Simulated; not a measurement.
# What HF and r²SCAN cost for CH2MgOSi

CH2MgOSi (SMILES C1[O][Mg][Si]1) has 6 atoms, and is taken here as neutral and with spin multiplicity 3, which need not be its ground state. A run at the r²SCAN-D4/def2-SVP level (74 basis functions) finished in 3.3 s, on 2 threads of an Arm Neoverse V1. Every run below took under ten seconds.

Neighbour distances include: Mg–Si 2.52 Å, Si–C 1.96 Å, Mg–O 1.85 Å, C–O 1.36 Å. Single points, computed with an electronic-structure code. Settings: unrestricted. Each run used 2 threads of an Arm Neoverse V1.

| Method | Basis | Energy (hartree) | Wall time | Notes |
| --- | --- | --- | --- | --- |
| r²SCAN-D4 | def2-SVP (74 functions) | −603.65713 | 3.3 s | no search from other starts |
| HF | STO-3G (30 functions) | −594.99321 | 0.56 s |  |

No ratio is drawn from the two times, since the runs differ in settings.

The r²SCAN-D4/def2-SVP run was launched with `dft run input.yaml --threads 2 --pin off --max-ram 4350MiB --events-out events.jsonl --progress --plain --runs-dir runs`.

Times are wall-clock times, each measured once on a shared host, where other jobs can slow it. The times of the program are those of a development build of December 2026. Unless noted, its times include a search for a lower state from other starts. Results belong to these settings; their convergence is not shown here.
